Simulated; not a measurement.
# How long does HSE06 take for BeB32P32?

The system is a supercell of composition BeB32P32 with a charge of −1 per cell. A run at the HSE06 level (65 atoms, 1×1×1 shifted k mesh) needed 5.1 min, on 7 threads of an Arm Neoverse V2. Every run below took under ten minutes.

Cell: 65 atoms, edges of 9.040 Å, angles of 90°, 11.37 Å³ per atom. Single point with forces, populations and analysis of states, computed with an electronic-structure code. Settings: plane waves to 420 eV with PAW; a 1×1×1 shifted k mesh; spin-polarised; symmetry off. HSE06 took 5.1 min on 7 threads of an Arm Neoverse V2. Result: largest force 0.094 eV/Å.

At one k point in this cell, the results of HSE06 may be off.

Starting cell: 65 atoms, edges of 9.040 Å, angles of 90°, 11.37 Å³ per atom. Its atoms' positions may differ from those above. Relaxation of the atoms, computed with an electronic-structure code. Further output: populations. Settings: plane waves to 420 eV with PAW; a 1×1×1 shifted k mesh; spin-polarised; symmetry off. PBEsol took 56 s on 7 threads of an Arm Neoverse V2. Result: gap 0.05 eV, net moment 0.99 μB.

The HSE06 run was launched with `dft run in.yaml --threads 7 --pin off --max-ram 13300MiB --runs-dir r --events-out ev --progress --plain`.

Times are wall-clock times, each measured once on a host shared with other jobs, which makes it rough. The program was a development build of December 2026, and later builds may differ in speed. With spin, its times can include a search for a lower state. Gaps lie between the cell's highest filled and lowest empty level on the k mesh. The results hold for the settings shown, and need not be converged.
